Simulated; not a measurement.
Sr8Ti7MnO24 at 2 levels of theory: results, times and hardware

The system is a supercell of composition Sr8Ti7MnO24 with a charge of −1 per cell. A run at the HSE06 level (40 atoms, 1×1×1 shifted k mesh) needed 6.0 min, on 7 threads of an Arm Neoverse V2.

Cell: 40 atoms, edges of 7.783 Å, angles of 90°, 11.79 Å³ per atom. Single points with forces, populations and analysis of states, run with an electronic-structure code. Settings: a 1×1×1 shifted k mesh; no spin polarisation; symmetry off. Hardware for each run: 7 threads of an Arm Neoverse V2.

Method  Basis        Gap (eV)  Largest force (eV/Å)  Wall time
r²SCAN  PAW, 500 eV  none      0.266                 21 s
HSE06   PAW, 420 eV  2.46      0.946                 6.0 min

No ratio is drawn from the two times, since the runs differ in settings.

The HSE06 run was launched with:
    dft run in.yaml --threads 7 --pin off --max-ram 13300MiB --runs-dir r --events-out ev --progress --plain

Each time is the wall time of a single run on a host shared with other jobs, which makes it rough. The program was a development build of December 2026, and later builds may differ in speed. Gaps lie between the cell's highest filled and lowest empty level on the k mesh. The 1×1×1 mesh is coarse, and a denser one would cost more. The results hold for the settings shown, and need not be converged.
